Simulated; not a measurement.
# La2O3: results and run times by method

The system is a crystal of composition La2O3. A relaxation of cell and atoms at the r²SCAN+rVV10 level (10 atoms, 4×4×4 k mesh) finished in 96 s, on 4 threads of an Arm Neoverse V1.

Starting cell: 10 atoms, space group C2/c, edges of 6.030, 6.030 and 6.399 Å, angles of 104.3°, 104.3° and 109.6°, 19.81 Å³ per atom. Relaxation of cell and atoms, run with an electronic-structure code. Settings: plane waves to 500 eV with PAW; a 4×4×4 k mesh; no spin polarisation. r²SCAN+rVV10 took 96 s on 4 threads of an Arm Neoverse V1. Result: relaxed volume 20.00 Å³/atom, gap 3.50 eV.

Starting cell: 10 atoms, space group C2/c, edges of 5.849, 5.849 and 5.822 Å, angles of 99.8°, 99.8° and 119.2°, 16.36 Å³ per atom. Relaxation of cell and atoms, computed with an electronic-structure code. Settings: plane waves to 420 eV with PAW; a 4×4×4 k mesh; no spin polarisation. PBEsol took 74 s on 4 threads of an Arm Neoverse V1. Result: relaxed volume 19.81 Å³/atom, gap 3.21 eV.

The r²SCAN+rVV10 run was launched with `dft run input.yaml --threads 4 --pin off --max-ram 4608MiB --backend cpu --events-out ev --progress --plain --runs-dir out`.

Times are wall-clock times, each measured once on a shared host, where other jobs can slow it. The program was a development build of December 2026, and later builds may differ in speed. Gaps are read on the k mesh, which can miss the band edges. The results hold for the settings shown, and need not be converged.
